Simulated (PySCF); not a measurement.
# Timings for MgS2O4: BLYP and PBE0

MgS2O4 has 7 atoms, and is taken here with a charge of +2 and with spin multiplicity 1. An NMR calculation at the PBE0/6-311+G(2d,p) level (213 basis functions) took 38 s in PySCF, on 1 thread of an Arm Neoverse N1.

Neighbour distances: Mg–S 2.77 to 2.78 Å, S–O 1.48 Å, Mg–O 2.20 Å. NMR calculations, run with PySCF 2.14.0 (with in-house routines). Settings: density fitting. Each one ran with 1 thread of an Arm Neoverse N1.

| Method | Basis | HOMO–LUMO gap (eV) | Wall time | Notes |
| --- | --- | --- | --- | --- |
| BLYP | cc-pVDZ (110 functions) | 3.54 | 13 s | continuum solvent, acetonitrile |
| PBE0 | 6-311+G(2d,p) (213 functions) | 6.20 | 38 s |  |

No cost ratio is given, since the runs differ in settings.

Each time is the wall time of a single run on a shared host, where other jobs can slow it. Results belong to these settings; their convergence is not shown here.
